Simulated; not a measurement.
# What PBE and CCSD(T) cost for CH4B2O

CH4B2O has 8 atoms, and is taken here as neutral and with spin multiplicity 1. A run at the CCSD(T)/def2-TZVPP level (180 basis functions) needed 22 s, on 2 threads of an Intel Xeon at 2.6 GHz. Every run below took under a minute.

Neighbour distances include: B–O 1.36 Å, B–C 1.39 Å, B–B 1.65 Å, O–H 0.96 Å. Single points, computed with an electronic-structure code. Settings: def2-TZVPP (180 functions). Hardware for each run: 2 threads of an Intel Xeon at 2.6 GHz.
- PBE-D4: 1.2 s; energy −165.26017 hartree
- r²SCAN-D4: 2.1 s; energy −165.37966 hartree
- B3LYP-D4: 1.8 s; energy −165.50132 hartree
- PBE0-D4: 1.7 s; energy −165.27481 hartree, HOMO–LUMO gap 5.38 eV
- ωB97M-V: 4.5 s; energy −165.40716 hartree
- CCSD(T) (4 frozen orbitals): 22 s; energy −165.11966 hartree, correlation energy −0.64364 hartree

With matching settings and hardware, r²SCAN-D4 took about 1.7 times as long as PBE-D4, ωB97M-V about 3.6 times and CCSD(T) about 17 times.

The CCSD(T) run was launched with `dft run in.yaml --threads 2 --pin off --events-out ev --progress --plain --max-ram 4352MiB`.

Times are wall-clock times, each measured once on a host shared with other jobs, which makes it rough. The program was a development build of December 2026, and later builds may differ in speed. Unless noted, its times include a search for a lower state from other starts. The results hold for the settings shown, and need not be converged.
